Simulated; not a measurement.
# The cost of calculations on InSiH4

InSiH4 has 6 atoms, and is taken here as neutral and with spin multiplicity 2. A run at the CCSD(T)/def2-TZVPP level (148 basis functions) took 3.3 min, on 2 threads of an AMD EPYC 7571. Every run below took under five minutes.

Neighbour distances: In–Si 2.80 Å, In–H 1.79 Å, Si–H 1.51 to 1.54 Å. Single points, computed with an electronic-structure code. Settings: def2-TZVPP (148 functions); unrestricted; core potential. Each one ran with 2 threads of an AMD EPYC 7571.

| Method | Energy (hartree) | Correlation energy (hartree) | Wall time | Notes |
| --- | --- | --- | --- | --- |
| PBE-D4 | −481.81479 | – | 7.0 s |  |
| r²SCAN-D4 | −482.00643 | – | 16 s |  |
| B3LYP-D4 | −482.06611 | – | 9.0 s |  |
| PBE0-D4 | −481.83920 | – | 8.0 s |  |
| ωB97M-V | −481.86740 | – | 30 s |  |
| CCSD(T) | −480.85498 | −0.45866 | 3.3 min | 9 frozen orbitals |

No ratio to PBE-D4 is drawn for the higher levels, because of different settings or searches for a lower state.

Another geometry was used too. Neighbour distances: In–Si 2.64 Å, In–H 1.77 Å, Si–H 1.50 Å. Single points, computed with an electronic-structure code. Settings: def2-TZVP (111 functions); unrestricted; core potential. Hardware for each run: 1 thread of an AMD EPYC 9R45 (Zen 5).

| Method | Energy (hartree) | Correlation energy (hartree) | Wall time | Notes |
| --- | --- | --- | --- | --- |
| PBE | −481.83398 | – | 1.6 s |  |
| HF | −480.44592 | – | 1.4 s |  |
| MP2 | −480.83209 | −0.38616 | 1.6 s | 9 frozen orbitals |

No ratio to PBE is drawn for MP2, because of searches for a lower state.

The CCSD(T)/def2-TZVPP run was launched with `dft run in.yaml --threads 2 --pin off --events-out ev --progress --plain --max-ram 4352MiB`.

Times are wall-clock times, each measured once on a shared host, where other jobs can slow it. The times of the program are those of a development build of December 2026. Unless noted, its times include a search for a lower state from other starts. The results hold for the settings shown, and need not be converged.
